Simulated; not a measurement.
# Ba3TaGa3Si2O14: results and run times by method

The system is a periodic cell of composition Ba3TaGa3Si2O14. A run at the PBE0 level (23 atoms, 6×6×2 k mesh) took 5.6 min, on 6 threads of an AMD EPYC 7R43 (Zen 3). Every run below took under ten minutes.

Starting cell: 23 atoms, space group P321, edges of 8.515, 8.515 and 5.192 Å, angles of 90°, 90° and 120°, 14.17 Å³ per atom. Relaxations of cell and atoms, computed with an electronic-structure code. Settings: a 6×6×2 k mesh; no spin polarisation. Each run used 6 threads of an AMD EPYC 7R43 (Zen 3).

| Method | Basis | Relaxed volume (Å³/atom) | Gap (eV) | Wall time |
| --- | --- | --- | --- | --- |
| PBE | PAW (an earlier set), 420 eV | 14.70 | 3.73 | 2.1 min |
| PBEsol | PAW (an earlier set), 420 eV | 14.11 | 3.86 | 93 s |
| r²SCAN | PAW (an earlier set), 500 eV | 14.26 | 4.52 | 2.4 min |

No ratio to PBE is drawn for r²SCAN, since the runs differ in settings.

Another cell: 23 atoms, space group P321, edges of 8.539, 8.539 and 5.194 Å, angles of 90°, 90° and 120°, 14.26 Å³ per atom. Single point with forces, stress, DOS, Bader charges, populations and fields on a grid, computed with an electronic-structure code. Settings: plane waves to 420 eV with PAW (an earlier set); a 6×6×2 k mesh; no spin polarisation. PBE0 took 5.6 min on 6 threads of an AMD EPYC 7R43 (Zen 3). Result: gap 6.40 eV, pressure −0.2 GPa, largest force 0.128 eV/Å.

The PBE0 run was launched with `dft run input.yaml --threads 6 --pin off --max-ram 14336MiB --backend cpu --events-out ev --progress --plain --runs-dir out`.

Times are wall-clock times, each measured once on a host shared with other jobs, which makes it rough. The program was a development build of December 2026, and later builds may differ in speed. Gaps are read on the k mesh, which can miss the band edges. The results hold for the settings shown, and need not be converged.
